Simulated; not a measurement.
What PBE and r²SCAN cost for Y3Rh

The system is a crystal of composition Y3Rh. A relaxation of cell and atoms at the r²SCAN level (16 atoms, 6×4×6 k mesh) needed 7.9 min, on 4 threads of an Arm Neoverse V2.

Starting cell: 16 atoms, space group Pnma, edges of 7.155, 9.594 and 6.360 Å, angles of 90°, 27.29 Å³ per atom. Relaxations of cell and atoms, run with an electronic-structure code. Settings: a 6×4×6 k mesh; no spin polarisation. Each run used 4 threads of an Arm Neoverse V2.

Method  Basis        Relaxed volume (Å³/atom)  Gap (eV)  Wall time
PBE     PAW, 420 eV  27.17                     none      3.8 min
r²SCAN  PAW, 500 eV  27.24                     none      7.9 min

No cost ratio is given, since the runs differ in settings.

The r²SCAN run was launched with:
    dft run input.yaml --threads 4 --pin off --max-ram 8192MiB --backend cpu --events-out ev --progress --plain --runs-dir out

Times are wall-clock times, each measured once on a shared host, where other jobs can slow it. The program was a development build of December 2026, and later builds may differ in speed. The results hold for the settings shown, and need not be converged.
